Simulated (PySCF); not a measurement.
# TiH3O4: results and run times by method

TiH3O4 has 8 atoms, and is taken here with a charge of −1 and with spin multiplicity 1. A run at the CCSD(T)/def2-SVPD level (150 basis functions) finished in 3.3 min in PySCF, on 2 threads of an Intel Xeon 6975P-C (Granite Rapids). Every run below took under five minutes.

Neighbour distances: Ti–O 1.65 to 1.90 Å, O–H 0.96 Å. Single points, run with PySCF 2.14.0. Settings: density fitting. Hardware for each run: 2 threads of an Intel Xeon 6975P-C (Granite Rapids).

| Method | Basis | Energy (hartree) | Correlation energy (hartree) | HOMO–LUMO gap (eV) | Wall time | Notes |
| --- | --- | --- | --- | --- | --- | --- |
| PBE-D4 | def2-TZVPPD (278 functions) | −1152.09565 | – | 4.63 | 18 s |  |
| SVWN5 | def2-TZVPPD (278 functions) | −1148.46526 | – | 4.83 | 13 s |  |
| r²SCAN-D4 | def2-TZVPPD (278 functions) | −1152.44259 | – | 5.48 | 27 s |  |
| B3LYP-D4 | def2-TZVPPD (278 functions) | −1152.63642 | – | 6.28 | 13 s |  |
| PBE0-D4 | def2-TZVPPD (278 functions) | −1152.07752 | – | 6.75 | 12 s |  |
| ωB97M-V | def2-TZVPPD (278 functions) | −1152.45087 | – | 9.57 | 58 s |  |
| PBE-QIDH | def2-TZVPPD (278 functions) | −1151.92595 | – | – | 13 s | 9 frozen orbitals |
| MP2 | def2-TZVPPD (278 functions) | −1151.43391 | −1.45713 | – | 3.9 s | 9 frozen orbitals |
| CCSD(T) | def2-SVPD (150 functions) | −1150.72448 | −1.21399 | – | 3.3 min | 9 frozen orbitals |

At the same numerical settings on the same kind of machine, ωB97M-V/def2-TZVPPD took about 3.2 times as long as PBE-D4/def2-TZVPPD, PBE-QIDH/def2-TZVPPD about 0.70 times and MP2/def2-TZVPPD about 0.22 times. A ratio under one can come from fewer iterations or a quieter host. No ratio to PBE-D4/def2-TZVPPD is drawn for CCSD(T)/def2-SVPD, since the runs differ in settings.

The CCSD(T)/def2-SVPD run was launched with `python input.py`.

Each time is the wall time of a single run on a shared host, where other jobs can slow it. Results belong to these settings; their convergence is not shown here.
